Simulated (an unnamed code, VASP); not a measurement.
# The cost of calculations on Ga15P17

The system is a supercell of composition Ga15P17. A run at the HSE06 level (32 atoms, 1×1×1 shifted k mesh) finished in 15 min in VASP, with 1 MPI rank on an AMD EPYC (Zen 5).

Cell: 32 atoms, edges of 9.442 Å, angles of 109.5°, 20.25 Å³ per atom. Single points with forces and stress, run with VASP 6.6.1. Settings: plane waves to 400 eV with PAW (Ga_d, P); no spin polarisation. Each run used 1 MPI rank on an AMD EPYC (Zen 5).
- PBE (1×1×1 mesh; also fields on a grid): 2.0 min; gap 0.69 eV, pressure 3.6 GPa, largest force 0.304 eV/Å
- HSE06 (1×1×1 shifted mesh; PRECFOCK = Fast; symmetry off): 15 min; gap 1.50 eV, pressure 0.7 GPa, largest force 0.053 eV/Å

No ratio is drawn from the two times, since the runs differ in settings. The time of HSE06 includes a first step with PBE, which took 2.8 min.

The cell is the same as above. Single points with forces, computed with the unnamed code. Settings: a 1×1×1 shifted k mesh; no spin polarisation. Hardware for each run: 8 threads of an Intel Xeon Platinum 8559C (Emerald Rapids).
- LDA (plane waves to 420 eV with PAW (an earlier set)): gap 0.94 eV, largest force 0.098 eV/Å
- r²SCAN (plane waves to 500 eV with PAW (an earlier set)): gap 1.05 eV, largest force 0.145 eV/Å

Each step of the HSE06 run was launched with `mpirun -np 1 vasp_std > vasp.out`.

Each time is the wall time of a single run on a shared host, where other jobs can slow it. Gaps lie between the cell's highest filled and lowest empty level on the k mesh. The 1×1×1 mesh is coarse, and a denser one would cost more. Results belong to these settings; their convergence is not shown here.
